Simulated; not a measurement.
InSi3H9 at 8 levels of theory: results, times and hardware

InSi3H9 has 13 atoms, and is taken here with a charge of +1 and with spin multiplicity 2. A run at the CCSD(T)/def2-TZVPP level (302 basis functions) finished in 35 s, on one NVIDIA H100 GPU and 2 threads of an AMD EPYC 7R13 (Zen 3). Every run below took under a minute.

Neighbour distances: In–Si 2.58 Å, Si–H 1.49 Å. Single points, computed with an electronic-structure code. Settings: unrestricted; core potential. Each run used one NVIDIA H100 GPU and 2 threads of an AMD EPYC 7R13 (Zen 3).

Method     Basis                       Energy (hartree)  Correlation energy (hartree)  Wall time  Notes
PBE-D4     def2-TZVPP (302 functions)  −1063.26704       –                             28 s
r²SCAN-D4  def2-TZVPP (302 functions)  −1063.71093       –                             36 s
B3LYP-D4   def2-TZVPP (302 functions)  −1063.87956       –                             31 s
PBE0-D4    def2-TZVPP (302 functions)  −1063.35509       –                             53 s
ωB97M-V    def2-TZVPP (302 functions)  −1063.56424       –                             57 s
B2PLYP     def2-TZVPP (302 functions)  −1063.12764       –                             34 s       19 frozen orbitals
MP2        def2-QZVPP (562 functions)  −1061.86502       −0.86347                      21 s       19 frozen orbitals
CCSD(T)    def2-TZVPP (302 functions)  −1061.71534       −0.74228                      35 s       19 frozen orbitals

No ratio to PBE-D4/def2-TZVPP is drawn for the higher levels, because of different settings or searches for a lower state.

The CCSD(T)/def2-TZVPP run was launched with:
    dft run in.yaml --threads 2 --pin off --events-out ev --progress --plain --max-ram 32768MiB --backend cuda --devices 0, --max-vram 18GiB

Times are wall-clock times, each measured once on a shared host, where other jobs can slow it. Other jobs may have used the GPU too. The program was a development build of December 2026, and later builds may differ in speed. Unless noted, its times include a search for a lower state from other starts. Results belong to these settings; their convergence is not shown here.
